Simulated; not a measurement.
Sr5Ti2N6: results and run times by method

The system is a periodic cell of composition Sr5Ti2N6. A run at the r²SCAN level (26 atoms, 5×5×2 k mesh) took 2.4 min, on 2 threads of an Arm Neoverse V1. Every run below took under five minutes.

Cell: 26 atoms, space group C2/c, edges of 6.313, 6.313 and 13.596 Å, angles of 100.1°, 100.1° and 65.7°, 18.59 Å³ per atom. Single points with forces, stress, populations and field gradients, run with an electronic-structure code. Settings: a 5×5×2 k mesh; no spin polarisation. Each run used 2 threads of an Arm Neoverse V1.

Method  Basis        Gap (eV)  Pressure (GPa)  Largest force (eV/Å)  Wall time  Notes
LDA     PAW, 420 eV  1.58      −5.3            0.577                 71 s
PBE     PAW, 420 eV  1.67      0.7             0.092                 78 s       also fields on a grid
r²SCAN  PAW, 500 eV  2.01      −0.6            0.143                 2.4 min

No ratio to PBE is drawn for r²SCAN, since the runs differ in settings.

The r²SCAN run was launched with:
    dft run input.yaml --threads 2 --pin off --max-ram 5120MiB --backend cpu --events-out ev --progress --plain --runs-dir out

Each time is the wall time of a single run on a host shared with other jobs, which makes it rough. The program was a development build of December 2026, and later builds may differ in speed. Gaps are read on the k mesh, which can miss the band edges. Results belong to these settings; their convergence is not shown here.
